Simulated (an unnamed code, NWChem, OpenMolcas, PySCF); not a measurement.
# C3H4O: results and run times by method

C3H4O (SMILES C#CCO) has 8 atoms, and is taken here as neutral and with spin multiplicity 1. A run at the CCSD(T)/def2-QZVPP level (348 basis functions) took 6.0 s in the unnamed code, on one NVIDIA H100 GPU and 2 threads of an AMD EPYC 7R13 (Zen 3).

Neighbour distances: C–O 1.41 Å, C–C 1.20 to 1.46 Å, O–H 0.96 Å, C–H 1.06 to 1.10 Å. Single points, run with the unnamed code.

| Method | Basis | Energy (hartree) | Correlation energy (hartree) | HOMO–LUMO gap (eV) | Dipole (D) | Wall time | Hardware | Notes |
| --- | --- | --- | --- | --- | --- | --- | --- | --- |
| LDA | def2-TZVPP (180 functions) | −190.31074 | – | 5.71 | – | 0.60 s | 4 threads, Arm Neoverse V1 |  |
| BLYP-D4 | def2-TZVPP (180 functions) | −191.89272 | – | 5.80 | – | 0.95 s | 4 threads, Arm Neoverse V1 |  |
| B97M-V | def2-TZVPP (180 functions) | −191.91878 | – | 6.52 | – | 3.3 s | 4 threads, Arm Neoverse V1 |  |
| r²SCAN-D4 | def2-TZVPP (180 functions) | −191.83047 | – | 6.47 | 1.29 | 2.1 s | 4 threads, Arm Neoverse V1 | also forces |
| HSE06-D4 | def2-TZVPP (180 functions) | −191.70773 | – | 7.44 | – | 1.2 s | 4 threads, Arm Neoverse V1 |  |
| PBE0-D4 | def2-TZVPP (180 functions) | −191.71814 | – | 8.23 | – | 1.2 s | 4 threads, Arm Neoverse V1 |  |
| ωB97X-V | def2-TZVPP (180 functions) | −191.87841 | – | 12.79 | – | 3.2 s | 4 threads, Arm Neoverse V1 |  |
| B2PLYP | def2-TZVPP (180 functions) | −191.79038 | – | – | – | 1.9 s | 4 threads, Arm Neoverse V1 | 4 frozen orbitals |
| MP2 | def2-QZVPP (348 functions) | −191.56308 | −0.76113 | – | – | 7.0 s | 4 threads, Arm Neoverse V1 | 4 frozen orbitals |
| RPA@PBE | def2-TZVPP (180 functions) | −191.88128 | −1.12571 | – | – | 2.0 s | 4 threads, Arm Neoverse V1 | 4 frozen orbitals |
| CCSD(T) | def2-TZVPP (180 functions) | −191.55685 | −0.76345 | – | – | 21 s | 4 threads, Arm Neoverse V1 | 4 frozen orbitals |
| CCSD(T) | def2-QZVPP (348 functions) | −191.61051 | −0.80856 | – | – | 6.0 s | 1 × NVIDIA H100 + 2 threads, AMD EPYC 7R13 (Zen 3) | 4 frozen orbitals |

With matching settings and hardware, B2PLYP/def2-TZVPP took about 0.60 times as long as B97M-V/def2-TZVPP, RPA@PBE/def2-TZVPP about 0.61 times and CCSD(T)/def2-TZVPP about 6.3 times. A ratio under one can come from fewer iterations or a quieter host. No ratio to B97M-V/def2-TZVPP is drawn for MP2/def2-QZVPP or CCSD(T)/def2-QZVPP, since the runs differ in hardware or settings. MP2/def2-QZVPP gives 94 % of the correlation energy of CCSD(T)/def2-QZVPP.

Neighbour distances: C–O 1.41 Å, C–C 1.20 to 1.46 Å, O–H 0.96 Å, C–H 1.06 to 1.10 Å. Single points, computed with PySCF 2.14.0. Settings: def2-SVPD (115 functions).

| Method | Energy (hartree) | Correlation energy (hartree) | HOMO–LUMO gap (eV) | Dipole (D) | Hardware | Notes |
| --- | --- | --- | --- | --- | --- | --- |
| PBE | −191.49803 | – | 5.78 | 1.36 | 1 thread, Arm Neoverse V1 |  |
| r²SCAN | −191.61480 | – | 6.48 | 1.38 | 1 thread, Arm Neoverse V1 |  |
| PBE0 | −191.50715 | – | 8.13 | 1.43 | 1 thread, Arm Neoverse V1 |  |
| B2PLYP | −191.54474 | – | – | – | 1 thread, Arm Neoverse V2 | 4 frozen orbitals |
| CCSD(T) | −191.23236 | −0.65308 | – | – | 1 thread, Arm Neoverse V1 | 4 frozen orbitals |

The geometry is the same as just above. Single points, computed with OpenMolcas 26.06. Settings: def2-SVPD (115 functions). Each run used 1 thread of an Arm Neoverse V2.

| Method | Energy (hartree) | Correlation energy (hartree) | HOMO–LUMO gap (eV) | Dipole (D) | Notes |
| --- | --- | --- | --- | --- | --- |
| PBE | −191.49803 | – | 5.78 | 1.36 | also forces |
| r²SCAN | −191.61479 | – | 6.48 | 1.38 | also forces |
| HF | −190.57928 | – | 13.33 | 1.59 | also forces |
| B3LYP | −191.73593 | – | 7.60 | 1.45 | also forces |
| B2PLYP | −191.54474 | – | – | – | 4 frozen orbitals |
| MP2 | −191.18113 | −0.60185 | – | – | 4 frozen orbitals |
| CCSD(T) | −191.23236 | −0.65308 | – | – | 4 frozen orbitals; Cholesky decomposition |

The geometry is the same as just above. Single points, computed with NWChem 7.3.0. Settings: def2-SVPD (115 functions). Each one ran with 1 thread of an Intel Xeon 6975P-C (Granite Rapids).

| Method | Energy (hartree) | Correlation energy (hartree) | HOMO–LUMO gap (eV) | Dipole (D) | Notes |
| --- | --- | --- | --- | --- | --- |
| PBE | −191.49803 | – | 5.78 | 1.36 | also forces |
| r²SCAN | −191.61480 | – | 6.48 | 1.38 | also forces |
| HF | −190.57928 | – | 13.33 | 1.59 | also forces |
| PBE0 | −191.50715 | – | 8.13 | 1.43 | also forces |
| MP2 | −191.18113 | −0.60185 | – | – | 4 frozen orbitals; also forces |
| CCSD(T) | −191.23236 | −0.65308 | – | – | 4 frozen orbitals |

MP2 gives 92 % of the correlation energy of CCSD(T).

The CCSD(T)/def2-QZVPP run was launched with `dft run in.yaml --threads 2 --pin off --events-out ev --progress --plain --max-ram 20480MiB --backend cuda --devices 0, --max-vram 18GiB`.

Times are wall-clock times, each measured once on a host shared with other jobs, which makes it rough. Other jobs may have used the GPU too. The unnamed code was a development build of December 2026, and later builds may differ in speed. Unless noted, its times include a search for a lower state from other starts. Results belong to these settings; their convergence is not shown here.
